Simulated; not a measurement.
# The cost of calculations on GeSe

The system is a periodic cell of composition GeSe. A run at the HSE06 level (24 atoms, 1×1×3 shifted k mesh) finished in 13 s, on one NVIDIA H100 GPU and 4 threads of an AMD EPYC 7R13 (Zen 3). Every run below took under a minute.

Cell: 24 atoms, space group Pnma, edges of 11.219, 11.653 and 4.523 Å, angles of 90°, 24.64 Å³ per atom. Single points with forces, computed with an electronic-structure code. Settings: plane waves to 420 eV with PAW (an earlier set); no spin polarisation. Each run used one NVIDIA H100 GPU and 4 threads of an AMD EPYC 7R13 (Zen 3).
- PBE (2×2×6 shifted mesh): 2.1 s; gap 1.42 eV, largest force 0.018 eV/Å
- HSE06 (1×1×3 shifted mesh): 13 s; gap 2.04 eV, largest force 0.237 eV/Å

No ratio is drawn from the two times, since the runs differ in settings.

Another cell: 24 atoms, space group Pnma, edges of 11.219, 3.884 and 13.569 Å, angles of 90°, 24.64 Å³ per atom. Single point with forces, computed with an electronic-structure code. Settings: plane waves to 500 eV with PAW (an earlier set); a 1×3×1 shifted k mesh; no spin polarisation. r²SCAN took 2.5 s on one NVIDIA H100 GPU and 4 threads of an AMD EPYC 7R13 (Zen 3). Result: gap 1.74 eV, largest force 0.269 eV/Å.

Each time is the wall time of a single run on a host shared with other jobs, which makes it rough. Other jobs may have used the GPU too. The program was a development build of December 2026, and later builds may differ in speed. Gaps are read on the k mesh, which can miss the band edges. Results belong to these settings; their convergence is not shown here.
